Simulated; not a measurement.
# Timings for MgAl48N48: PBE, HSE06 and more

The system is a supercell of composition MgAl48N48 with a charge of +1 per cell. A run at the HSE06 level (97 atoms, 1×1×1 shifted k mesh) needed 12 min, on 7 threads of an Arm Neoverse V2.

Cell: 97 atoms, edges of 9.341, 10.787 and 9.967 Å, angles of 90°, 10.35 Å³ per atom. Single points with forces, populations and analysis of states, computed with an electronic-structure code. Settings: a 1×1×1 shifted k mesh; spin-polarised; symmetry off.

| Method | Basis | Gap (eV) | Largest force (eV/Å) | Net moment (μB) | Wall time | Hardware |
| --- | --- | --- | --- | --- | --- | --- |
| PBE | PAW, 420 eV | 0.32 | 0.144 | 1.00 | 5.6 s | 1 × NVIDIA H100 + 4 threads, AMD EPYC 7R13 (Zen 3) |
| r²SCAN | PAW, 500 eV | 0.54 | 0.564 | 1.00 | 10 s | 1 × NVIDIA H100 + 4 threads, AMD EPYC 7R13 (Zen 3) |
| HSE06 | PAW, 420 eV | 0.79 | 0.494 | 1.00 | 12 min | 7 threads, Arm Neoverse V2 |

No ratio to PBE is drawn for r²SCAN or HSE06, since the runs differ in hardware or settings. The gap is 0.47 eV wider with HSE06 than with PBE.

The r²SCAN run was launched with `dft run in.yaml --threads 4 --pin off --max-ram 42750MiB --runs-dir r --events-out ev --progress --plain --backend cuda --devices 0, --max-vram 37GiB`.

Times are wall-clock times, each measured once on a shared host, where other jobs can slow it. Other jobs may have used the GPU too. The times of the program are those of a development build of December 2026. With spin, its times can include a search for a lower state. Gaps lie between the cell's highest filled and lowest empty level on the k mesh. The results hold for the settings shown, and need not be converged.
